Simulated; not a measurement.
# How long does CCSD(T) take for Si3H8O2?

Si3H8O2 (SMILES O[SiH2][SiH2][SiH2]O) has 13 atoms, and is taken here as neutral and with spin multiplicity 1. A run at the CCSD(T)/def2-SVP level (122 basis functions) finished in 12 s, on 2 threads of an Intel Xeon Platinum 8259CL (Cascade Lake). Every run below took under a minute.

Neighbour distances: Si–Si 2.35 to 2.36 Å, Si–O 1.66 to 1.70 Å, Si–H 1.49 to 1.50 Å, O–H 0.96 to 0.97 Å. Single points, run with an electronic-structure code. Each one ran with 2 threads of an Intel Xeon Platinum 8259CL (Cascade Lake).

| Method | Basis | Energy (hartree) | Correlation energy (hartree) | Wall time | Notes |
| --- | --- | --- | --- | --- | --- |
| MP2 | def2-TZVPP (300 functions) | −1022.23128 | −0.86035 | 13 s | 17 frozen orbitals |
| CCSD(T) | def2-SVP (122 functions) | −1021.61852 | −0.75781 | 12 s | 17 frozen orbitals |

No cost ratio is given, since the runs differ in settings.

Another geometry was used too. Neighbour distances: Si–Si 2.30 to 2.32 Å, Si–O 1.63 Å, Si–H 1.46 to 1.48 Å, O–H 0.95 Å. Single point, computed with an electronic-structure code. Settings: def2-SVP (122 functions); no search from other starts. r²SCAN-D4 took 2.5 s on 2 threads of an Intel Xeon Platinum 8259CL (Cascade Lake). Result: energy −1023.24292 hartree, HOMO–LUMO gap 5.64 eV.

The CCSD(T)/def2-SVP run was launched with `dft run input.yaml --threads 2 --pin off --max-ram 5220MiB --events-out events.jsonl --progress --plain --runs-dir runs`.

Each time is the wall time of a single run on a host shared with other jobs, which makes it rough. The times of the program are those of a development build of December 2026. Unless noted, its times include a search for a lower state from other starts. The results hold for the settings shown, and need not be converged.
